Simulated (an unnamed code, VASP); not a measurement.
# What PBE and r²SCAN cost for CoC2

The system is a crystal of composition CoC2. A run at the r²SCAN level (3 atoms, 13×13×13 k mesh) took 2.1 min in VASP, with 1 MPI rank on an Intel Xeon Platinum 8488C (Sapphire Rapids).

Starting cell: 3 atoms, space group Fm-3m, edges of 3.279 Å, angles of 60°, 8.31 Å³ per atom. Relaxation of cell and atoms, computed with the unnamed code. Further output: fields on a grid. Settings: plane waves to 420 eV with PAW; a 16×16×16 k mesh; no spin polarisation; PBE. Result: relaxed volume 8.01 Å³/atom, no gap.

Another cell: 3 atoms, space group Fm-3m, edges of 3.162 Å, angles of 60°, 7.45 Å³ per atom. Single point, run with VASP 6.6.1. Settings: plane waves to 660 eV with PAW (C, Co); a 13×13×13 k mesh; no spin polarisation. r²SCAN took 2.1 min with 1 MPI rank on an Intel Xeon Platinum 8488C (Sapphire Rapids). Result: no gap, pressure 19.4 GPa.

The time of r²SCAN includes a first step with PBE, which took 32 s.

Each step of the r²SCAN run was launched with `mpirun -np 1 vasp_std > vasp.out`.

Times are wall-clock times, each measured once on a host shared with other jobs, which makes it rough. The results hold for the settings shown, and need not be converged.
